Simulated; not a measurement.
# The cost of calculations on CH6ClNSi2

CH6ClNSi2 has 11 atoms, and is taken here as neutral and with spin multiplicity 1. A run at the CCSD(T)/def2-TZVPP level (272 basis functions) needed 2.0 min, on 4 threads of an AMD EPYC 7B13 (Zen 3). Every run below took under five minutes.

Neighbour distances include: Si–Cl 2.06 Å, Si–Si 2.56 Å, Si–N 1.72 to 1.74 Å, Si–C 1.87 to 1.89 Å. Single points, run with an electronic-structure code. Hardware for each run: 4 threads of an AMD EPYC 7B13 (Zen 3).

| Method | Basis | Energy (hartree) | Correlation energy (hartree) | HOMO–LUMO gap (eV) | Dipole (D) | Wall time | Notes |
| --- | --- | --- | --- | --- | --- | --- | --- |
| PBE-D4 | def2-TZVPP (272 functions) | −1135.23547 | – | 5.46 | 1.46 | 2.5 s | also forces |
| r²SCAN-D4 | def2-TZVPP (272 functions) | −1135.70804 | – | 6.13 | 1.51 | 4.6 s | also forces |
| PBE0-D4 | def2-TZVPP (272 functions) | −1135.34329 | – | 7.61 | – | 3.4 s |  |
| ωB97M-V | def2-TZVPP (272 functions) | −1135.73660 | – | 11.47 | 1.53 | 11 s | also forces |
| ωB97X-V | def2-TZVPP (272 functions) | −1135.65604 | – | 11.94 | – | 7.5 s |  |
| B2PLYP | def2-TZVPP (272 functions) | −1135.38875 | – | – | – | 5.5 s | 17 frozen orbitals |
| MP2 | def2-QZVPP (504 functions) | −1134.27552 | −0.87034 | – | – | 20 s | 17 frozen orbitals |
| CCSD(T) | def2-TZVPP (272 functions) | −1134.26558 | −0.89612 | – | – | 2.0 min | 17 frozen orbitals |

At the same numerical settings on the same kind of machine, r²SCAN-D4/def2-TZVPP took about 1.8 times as long as PBE-D4/def2-TZVPP, and ωB97M-V/def2-TZVPP about 4.4 times. No ratio to PBE-D4/def2-TZVPP is drawn for the other higher levels, since the runs differ in settings.

The CCSD(T)/def2-TZVPP run was launched with `dft run in.yaml --threads 4 --pin off --events-out ev --progress --plain --max-ram 10444MiB`.

Each time is the wall time of a single run on a shared host, where other jobs can slow it. The times of the program are those of a development build of December 2026. Unless noted, its times include a search for a lower state from other starts. The results hold for the settings shown, and need not be converged.
